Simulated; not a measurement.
# The cost of calculations on C12H22N2O4V

C12H22N2O4V has 41 atoms, and is taken here with a charge of +1 and with spin multiplicity 5, which need not be its ground state. A run at the PBE0-D4/def2-TZVP level (735 basis functions) took 26 s, on one NVIDIA H100 GPU and 2 threads of an AMD EPYC 7R13 (Zen 3). Every run below took under a minute.

Neighbour distances include: V–O 1.98 to 2.00 Å, V–N 2.21 Å, C–O 1.29 Å, C–N 1.47 Å. Single points, computed with an electronic-structure code. Settings: def2-TZVP (735 functions); unrestricted; no search from other starts; density fitting. Hardware for each run: one NVIDIA H100 GPU and 2 threads of an AMD EPYC 7R13 (Zen 3).

| Method | Energy (hartree) | Wall time | Notes |
| --- | --- | --- | --- |
| PBE-D4 | −1823.96254 | 45 s | started from an earlier run |
| r²SCAN-D4 | −1824.72309 | 52 s | started from an earlier run |
| PBE0-D4 | −1824.00312 | 26 s |  |

No ratio to PBE-D4 is drawn for r²SCAN-D4 or PBE0-D4, because of different settings or a start from an earlier run.

The PBE0-D4 run was launched with `dft run in.yaml --threads 2 --pin off --events-out ev --progress --plain --max-ram 32768MiB --backend cuda --devices 0, --max-vram 18GiB`.

Each time is the wall time of a single run on a shared host, where other jobs can slow it. Other jobs may have used the GPU too. The times of the program are those of a development build of December 2026. Results belong to these settings; their convergence is not shown here.
